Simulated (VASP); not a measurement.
# Li2Al2Si2 at 2 levels of theory: results, times and hardware

The system is a disordered cell of composition Li2Al2Si2. A run at the r²SCAN level (6 atoms, 5×4×3 shifted k mesh) needed 4.4 min in VASP, with 1 MPI rank on an Intel Xeon 6975P-C (Granite Rapids). Every run below took under five minutes.

Cell: 6 atoms, edges of 4.658, 5.009 and 4.783 Å, angles of 84.7°, 88.5° and 85.3°, 18.45 Å³ per atom. Single point with forces, stress and fields on a grid, computed with VASP 6.6.1. Settings: plane waves to 650 eV with PAW (Al, Li_sv, Si); a 3×3×3 k mesh; no spin polarisation. PBE took 27 s with 1 MPI rank on an Intel Xeon Platinum 8375C (Ice Lake). Result: no gap, pressure −1.6 GPa, largest force 0.892 eV/Å.

The forces show that the atoms are well away from equilibrium.

Another structure of this composition: 6 atoms, edges of 3.813, 4.957 and 5.799 Å, angles of 89.5°, 104.9° and 84.9°, 17.57 Å³ per atom. Single point with forces and stress, computed with VASP 6.6.1. Settings: plane waves to 720 eV with PAW (Al, Li_sv, Si); a 5×4×3 shifted k mesh; no spin polarisation. r²SCAN took 4.4 min with 1 MPI rank on an Intel Xeon 6975P-C (Granite Rapids). Result: no gap, pressure −3.5 GPa, largest force 0.775 eV/Å.

The forces show that the atoms are well away from equilibrium. The time of r²SCAN includes a first step with PBE, which took 50 s.

Each step of the r²SCAN run was launched with `mpirun -np 1 vasp_std > vasp.out`.

Times are wall-clock times, each measured once on a host shared with other jobs, which makes it rough. The 3×3×3 mesh is coarse, and a denser one would cost more. The results hold for the settings shown, and need not be converged.
